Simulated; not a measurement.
WP2 at 2 levels of theory: results, times and hardware

The system is a crystal of composition WP2. A relaxation of cell and atoms at the r²SCAN level (3 atoms, 12×12×12 k mesh) took 2.0 min, on 1 thread of a virtual AMD Turin (Zen 5).

Starting cell: 3 atoms, space group R3m, edges of 6.121 Å, angles of 29.2°, 16.13 Å³ per atom. Relaxation of cell and atoms, run with an electronic-structure code. Settings: plane waves to 500 eV with PAW; a 12×12×12 k mesh; no spin polarisation. r²SCAN took 2.0 min on 1 thread of a virtual AMD Turin (Zen 5). Result: relaxed volume 16.07 Å³/atom, no gap.

Starting cell: 3 atoms, space group R3m, edges of 6.686 Å, angles of 27.4°, 18.65 Å³ per atom. Relaxation of cell and atoms, computed with an electronic-structure code. Settings: plane waves to 420 eV with PAW; a 6×6×6 k mesh; no spin polarisation. PBEsol took 45 s on 1 thread of an Intel Xeon at 2.5 GHz (Skylake/Cascade Lake). Result: relaxed volume 14.87 Å³/atom, no gap.

The r²SCAN run was launched with:
    dft run input.yaml --threads 1 --pin off --max-ram 2560MiB --backend cpu --events-out ev --progress --plain --runs-dir out

Each time is the wall time of a single run on a host shared with other jobs, which makes it rough. The program was a development build of December 2026, and later builds may differ in speed. The results hold for the settings shown, and need not be converged.
